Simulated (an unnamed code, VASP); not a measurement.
SnSi7: results and run times by method

The system is a periodic cell of composition SnSi7. A run at the HSE06+SOC level (64 atoms, 1×1×1 k mesh) finished in 12 min in the unnamed code, on one NVIDIA H100 GPU and 2 threads of an AMD EPYC 7R13 (Zen 3).

Cell: 64 atoms, space group P1, edges of 11.130 Å, angles of 90°, 21.55 Å³ per atom. Single point with forces, populations and analysis of states, computed with the unnamed code. Settings: plane waves to 420 eV with fully relativistic PAW; a 1×1×1 k mesh; noncollinear spin. HSE06+SOC took 12 min on one NVIDIA H100 GPU and 2 threads of an AMD EPYC 7R13 (Zen 3). Result: gap 0.99 eV, largest force 0.176 eV/Å.

The cell is the same as above. Single point with forces and stress, computed with VASP 6.6.1. Settings: plane waves to 520 eV with PAW (Si, Sn_d); a 1×1×1 shifted k mesh; no spin polarisation; symmetry off. PBEsol result: gap 0.83 eV, pressure 0.1 GPa, largest force 0.115 eV/Å.

The HSE06+SOC run was launched with:
    dft run in.yaml --threads 2 --pin off --max-ram 19000MiB --runs-dir r --events-out ev --progress --plain --backend cuda --devices 0, --max-vram 18GiB

Times are wall-clock times, each measured once on a host shared with other jobs, which makes it rough. Other jobs may have used the GPU too. The unnamed code was a development build of December 2026, and later builds may differ in speed. With spin, its times can include a search for a lower state. Gaps are read on the k mesh, which can miss the band edges. The results hold for the settings shown, and need not be converged.
